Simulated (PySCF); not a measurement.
# C14H15N2O at 3 levels of theory: results, times and hardware

C14H15N2O (SMILES C[n+]1ccc(C(=O)NCc2ccccc2)cc1) has 32 atoms, and is taken here with a charge of +1 and with spin multiplicity 1. An NMR calculation at the B3LYP/pcSseg-1 level (364 basis functions) finished in 6.6 min in PySCF, on 1 thread of an Intel Xeon Platinum 8259CL (Cascade Lake).

Neighbour distances include: C–O 1.21 Å, C–N 1.34 to 1.46 Å, C–C 1.37 to 1.51 Å, N–H 1.01 Å. NMR calculations, run with PySCF 2.14.0 (with in-house routines). Settings: pcSseg-1 (364 functions); density fitting. Each one ran with 1 thread of an Intel Xeon Platinum 8259CL (Cascade Lake).

| Method | Mean C shielding (ppm) | Mean H shielding (ppm) | HOMO–LUMO gap (eV) | Wall time |
| --- | --- | --- | --- | --- |
| PBE | 55.4 | 24.91 | 1.27 | 12 min |
| B3LYP | 51.8 | 25.08 | 2.55 | 6.6 min |
| PBE0 | 57.5 | 24.87 | 2.94 | 8.7 min |

No ratio to PBE is drawn for B3LYP or PBE0, because of possibly different loads on the hosts. A busy host probably lengthened the runs of PBE, B3LYP and PBE0.

Each time is the wall time of a single run on a shared host, where other jobs can slow it. Results belong to these settings; their convergence is not shown here.
